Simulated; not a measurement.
# CHFMgSi at 2 levels of theory: results, times and hardware

CHFMgSi (SMILES [F][Mg-]1[C+]=[SiH]1) has 5 atoms, and is taken here as neutral and with spin multiplicity 1. A run at the r²SCAN-D4/def2-SVP level (69 basis functions) took 2.2 s, on 1 thread of an Arm Neoverse V1. Every run below took under ten seconds.

Neighbour distances include: Mg–Si 2.71 Å, Mg–F 1.76 Å, Si–C 1.72 Å, Mg–C 2.13 Å. Single points, run with an electronic-structure code. Each run used 1 thread of an Arm Neoverse V1.
- r²SCAN-D4 (def2-SVP, 69 functions; no search from other starts): 2.2 s; energy −627.63236 hartree
- HF (STO-3G, 29 functions): 0.16 s; energy −618.48920 hartree

No cost ratio is given, since the runs differ in settings.

The r²SCAN-D4/def2-SVP run was launched with `dft run input.yaml --threads 1 --pin off --max-ram 2610MiB --events-out events.jsonl --progress --plain --runs-dir runs`.

Times are wall-clock times, each measured once on a host shared with other jobs, which makes it rough. The times of the program are those of a development build of December 2026. Unless noted, its times include a search for a lower state from other starts. Results belong to these settings; their convergence is not shown here.
